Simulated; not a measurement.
The cost of calculations on C5H4OS2

C5H4OS2 (SMILES C=Cc1csc(=S)o1) has 12 atoms, and is taken here as neutral and with spin multiplicity 1. A run at the r²SCAN-D4/def2-SVP level (140 basis functions) finished in 1.9 s, on 4 threads of an Arm Neoverse V2. Every run below took under ten seconds.

Neighbour distances: C–S 1.62 to 1.78 Å, C–O 1.33 to 1.36 Å, C–C 1.33 to 1.45 Å, C–H 1.07 to 1.08 Å. Single points, run with an electronic-structure code. Hardware for each run: 4 threads of an Arm Neoverse V2.

Method     Basis                     Energy (hartree)  Wall time  Notes
r²SCAN-D4  def2-SVP (140 functions)  −1063.86152       1.9 s      no search from other starts
HF         STO-3G (52 functions)     −1049.48039       0.18 s

No cost ratio is given, since the runs differ in settings.

The r²SCAN-D4/def2-SVP run was launched with:
    dft run input.yaml --threads 4 --pin off --max-ram 7830MiB --events-out events.jsonl --progress --plain --runs-dir runs

Times are wall-clock times, each measured once on a host shared with other jobs, which makes it rough. The times of the program are those of a development build of December 2026. Unless noted, its times include a search for a lower state from other starts. The results hold for the settings shown, and need not be converged.
